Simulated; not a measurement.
# The cost of calculations on C5H2ClNO

C5H2ClNO (SMILES N#Cc1ccc(Cl)o1) has 10 atoms, and is taken here as neutral and with spin multiplicity 1. A run at the CCSD(T)/def2-SVP level (126 basis functions) needed 85 s, on 2 threads of an AMD EPYC (Zen 3). Every run below took under five minutes.

Neighbour distances include: C–Cl 1.70 Å, C–O 1.35 to 1.38 Å, C–N 1.18 Å, C–C 1.38 to 1.43 Å. Single points, computed with an electronic-structure code. Each run used 2 threads of an AMD EPYC (Zen 3).
- MP2 (def2-TZVPP, 287 functions; 12 frozen orbitals): 34 s; energy −780.76976 hartree, correlation energy −1.38050 hartree
- CCSD(T) (def2-SVP, 126 functions; 12 frozen orbitals): 85 s; energy −780.05054 hartree, correlation energy −1.18782 hartree

No ratio is drawn from the two times, since the runs differ in settings.

Another geometry was used too. Neighbour distances include: C–Cl 1.70 Å, C–O 1.34 to 1.36 Å, C–N 1.15 Å, C–C 1.37 to 1.41 Å. Single point, computed with an electronic-structure code. Settings: def2-SVP (126 functions); no search from other starts. r²SCAN-D4 took 8.8 s on 2 threads of an AMD EPYC (Zen 3). Result: energy −781.27187 hartree, HOMO–LUMO gap 4.11 eV.

The CCSD(T)/def2-SVP run was launched with `dft run input.yaml --threads 2 --pin off --max-ram 5220MiB --events-out events.jsonl --progress --plain --runs-dir runs`.

Times are wall-clock times, each measured once on a shared host, where other jobs can slow it. The times of the program are those of a development build of December 2026. Unless noted, its times include a search for a lower state from other starts. The results hold for the settings shown, and need not be converged.
